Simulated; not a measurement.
B3As4 at 2 levels of theory: results, times and hardware

The system is a crystal of composition B3As4. A run at the r²SCAN level (14 atoms, 6×6×6 k mesh) took 48 s, on 1 thread of an Arm Neoverse V1. Every run below took under a minute.

Cell: 14 atoms, space group I-43d, edges of 6.562 Å, angles of 109.5°, 15.54 Å³ per atom. Single points with forces and stress, run with an electronic-structure code. Settings: no spin polarisation. Each run used 1 thread of an Arm Neoverse V1.

Method  Basis        k mesh  Gap (eV)  Pressure (GPa)  Largest force (eV/Å)  Wall time
PBE     PAW, 420 eV  4×4×4   none      −0.3            0.035                 11 s
r²SCAN  PAW, 500 eV  6×6×6   none      −1.9            0.036                 48 s

No cost ratio is given, since the runs differ in settings.

The r²SCAN run was launched with:
    dft run input.yaml --threads 1 --pin off --max-ram 2560MiB --backend cpu --events-out ev --progress --plain --runs-dir out

Times are wall-clock times, each measured once on a shared host, where other jobs can slow it. The times of the program are those of a development build of December 2026. The results hold for the settings shown, and need not be converged.
